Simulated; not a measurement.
How long does CCSDT(Q) take for BGe2H?

BGe2H has 4 atoms, and is taken here as neutral and with spin multiplicity 1. A run at the CCSDT(Q)/cc-pVDZ level (73 basis functions) needed 46 s, on 1 thread of an Arm Neoverse V2. Every run below took under five minutes.

Neighbour distances: B–Ge 1.98 to 2.04 Å, Ge–H 1.59 Å. Single points, computed with an electronic-structure code. Settings: cc-pVDZ (73 functions). Each run used 1 thread of an Arm Neoverse V2.

Method         Energy (hartree)  Correlation energy (hartree)  Wall time  Notes
PBE            −4178.59602       –                             23 s       unrestricted
r²SCAN         −4179.21888       –                             69 s       unrestricted
HF             −4175.81693       –                             28 s       unrestricted
B3LYP          −4179.35917       –                             25 s       unrestricted
PBE0           −4178.69826       –                             28 s       unrestricted
ωB97M-V        −4179.01415       –                             1.7 min    unrestricted
B2PLYP         −4178.39190       –                             41 s       29 frozen orbitals; unrestricted
MP2            −4176.01023       −0.21388                      11 s       29 frozen orbitals; also forces
RPA@PBE        −4176.17941       −0.42923                      34 s       29 frozen orbitals; unrestricted
MRCISD+Q(8,8)  −4176.06957       –                             59 s       frozen core
CCSD(T)        −4176.07146       −0.27511                      8.0 s      29 frozen orbitals
CCSDT(Q)       −4176.07729       −0.28094                      46 s       29 frozen orbitals

On like hardware and at like settings, CCSD(T) took about 0.14 times as long as MRCISD+Q(8,8), and CCSDT(Q) about 0.77 times. A ratio under one can come from fewer iterations or a quieter host. ⟨S²⟩ of the unrestricted determinant reaches 1.16, against 0.00 for a pure spin state. CCSDT(Q) lies 5.83 millihartree below CCSD(T). The T1 diagnostic reaches 0.069, so coupled cluster is less dependable here than usual.

The CCSDT(Q) run was launched with:
    dft run in.yaml --threads 1 --pin off --events-out ev --progress --plain --max-ram 2393MiB

Times are wall-clock times, each measured once on a host shared with other jobs, which makes it rough. The program was a development build of December 2026, and later builds may differ in speed. Unless noted, its times include a search for a lower state from other starts. The results hold for the settings shown, and need not be converged.
